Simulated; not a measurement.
How long does PBE0 take for C2H8S2?

C2H8S2 (SMILES CS.CS) has 12 atoms, and is taken here as neutral and with spin multiplicity 1. A geometry optimisation at the PBE0-D4/def2-TZVPP level (258 basis functions) finished in 91 s, on 4 threads of an Intel Xeon at 2.7 GHz. Every run below took under five minutes.

Neighbour distances at the start: C–S 1.83 Å, S–H 1.36 Å, C–H 1.11 Å. No bond of normal length joins CH4S and CH4S, which come within 2.77 Å. Geometry optimisations, computed with an electronic-structure code. Hardware for each run: 4 threads of an Intel Xeon at 2.7 GHz.

Method   Basis                       Energy (hartree)  Dipole (D)  Wall time
PBE-D4   def2-SVP (104 functions)    −876.62702        1.62        22 s
HF       6-31G* (84 functions)       −875.40247        1.67        18 s
PBE0-D4  def2-TZVPP (258 functions)  −877.08506        1.73        91 s

No ratio to PBE-D4/def2-SVP is drawn for PBE0-D4/def2-TZVPP, since the runs differ in settings.

The PBE0-D4/def2-TZVPP run was launched with:
    dft run input.yaml --threads 4 --pin off --max-ram 10240MiB --backend cpu --events-out ev --progress --plain --runs-dir out

Each time is the wall time of a single run on a shared host, where other jobs can slow it. The times of the program are those of a development build of December 2026. Unless noted, its times include a search for a lower state from other starts. The results hold for the settings shown, and need not be converged.
